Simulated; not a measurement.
# What PBE and PBE0 cost for C14H4F6N4S4

C14H4F6N4S4 (SMILES FC(F)(F)c1cnc(-c2cnc(-c3cnc(-c4cnc(C(F)(F)F)s4)s3)s2)s1) has 32 atoms, and is taken here as neutral and with spin multiplicity 1. A run at the PBE0-D4/def2-TZVP level (916 basis functions) finished in 15 s, on one NVIDIA H100 GPU and 2 threads of an AMD EPYC 7R13 (Zen 3), building on an earlier run. Every run below took under a minute.

Neighbour distances include: C–S 1.73 to 1.76 Å, C–F 1.33 to 1.34 Å, C–N 1.30 to 1.36 Å, C–C 1.38 to 1.51 Å. Single points, run with an electronic-structure code. Settings: no search from other starts; density fitting; started from an earlier run. Each run used one NVIDIA H100 GPU and 2 threads of an AMD EPYC 7R13 (Zen 3).

| Method | Basis | Energy (hartree) | HOMO–LUMO gap (eV) | Dipole (D) | Wall time | Notes |
| --- | --- | --- | --- | --- | --- | --- |
| PBE-D4 | def2-SVP (428 functions) | −2943.20944 | 1.99 | – | 7.0 s |  |
| r²SCAN-D4 | def2-TZVP (916 functions) | −2946.63465 | 2.07 | – | 13 s |  |
| PBE0-D4 | def2-SVP (428 functions) | −2943.32408 | 3.39 | – | 9.5 s |  |
| PBE0-D4 | def2-TZVP (916 functions) | −2945.41748 | 3.31 | 1.75 | 15 s | also forces |

No ratio to PBE-D4/def2-SVP is drawn for r²SCAN-D4/def2-TZVP, PBE0-D4/def2-SVP or PBE0-D4/def2-TZVP, because of different settings or a start from an earlier run. A busy host probably lengthened the runs of r²SCAN-D4/def2-TZVP, PBE0-D4/def2-SVP and PBE0-D4/def2-TZVP.

The PBE0-D4/def2-TZVP run was launched with `dft run in.yaml --threads 2 --pin off --events-out ev --progress --plain --max-ram 32768MiB --backend cuda --devices 0, --max-vram 18GiB`.

Times are wall-clock times, each measured once on a shared host, where other jobs can slow it. Other jobs may have used the GPU too. The times of the program are those of a development build of December 2026. Results belong to these settings; their convergence is not shown here.
